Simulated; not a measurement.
# NaCoO2: results and run times by method

The system is a crystal of composition NaCoO2. A run at the HSE06 level (4 atoms, 8×8×8 k mesh) needed 2.1 min, on 2 threads of an AMD EPYC 9R45 (Zen 5). Every run below took under five minutes.

Cell: 4 atoms, space group R3m, edges of 5.542 Å, angles of 30°, 9.40 Å³ per atom. Single points with forces and stress, computed with an electronic-structure code. Settings: no spin polarisation.

| Method | Basis | k mesh | Gap (eV) | Pressure (GPa) | Largest force (eV/Å) | Wall time | Hardware | Notes |
| --- | --- | --- | --- | --- | --- | --- | --- | --- |
| PBE | PAW, 420 eV | 10×10×10 | 1.03 | 6.3 | 0.088 | 2.2 s | 2 threads, AMD EPYC 9R45 (Zen 5) | also bands on a path |
| r²SCAN | PAW, 500 eV | 8×8×8 | 1.79 | 0.0 | 0.002 | 7.1 s | 2 threads, Arm Neoverse V2 |  |
| HSE06 | PAW, 420 eV | 8×8×8 | 4.09 | −1.5 | 0.217 | 2.1 min | 2 threads, AMD EPYC 9R45 (Zen 5) | also bands on a path |
| PBE0 | PAW, 420 eV | 8×8×8 | 4.87 | −1.5 | 0.221 | 2.0 min | 2 threads, AMD EPYC 9R45 (Zen 5) | also bands on a path |

No ratio to PBE is drawn for r²SCAN, HSE06 or PBE0, since the runs differ in hardware or settings.

The starting cell is the same as above. Relaxation of cell and atoms, computed with an electronic-structure code. Further output: fields on a grid. Settings: plane waves to 420 eV with PAW; a 6×6×6 k mesh; no spin polarisation. HSE06 took 62 s on 2 threads of an AMD EPYC 9R45 (Zen 5). Result: relaxed volume 9.37 Å³/atom, gap 4.31 eV.

Starting cell: 4 atoms, space group R3m, edges of 5.589 Å, angles of 30.2°, 9.78 Å³ per atom. Relaxations of cell and atoms, computed with an electronic-structure code. Settings: a 10×10×10 k mesh; no spin polarisation. Each one ran with 2 threads of an AMD EPYC 9R45 (Zen 5).

| Method | Basis | Relaxed volume (Å³/atom) | Gap (eV) | Wall time |
| --- | --- | --- | --- | --- |
| LDA | PAW, 420 eV | 9.02 | 0.86 | 12 s |
| r²SCAN | PAW, 500 eV | 9.40 | 1.83 | 15 s |

No cost ratio is given, since the runs differ in settings.

The HSE06 (single point) run was launched with `dft run input.yaml --threads 2 --pin off --max-ram 2211MiB --backend cpu --events-out ev --progress --plain --runs-dir out`.

Times are wall-clock times, each measured once on a host shared with other jobs, which makes it rough. The times of the program are those of a development build of December 2026. Gaps are read on the k mesh, which can miss the band edges. The results hold for the settings shown, and need not be converged.
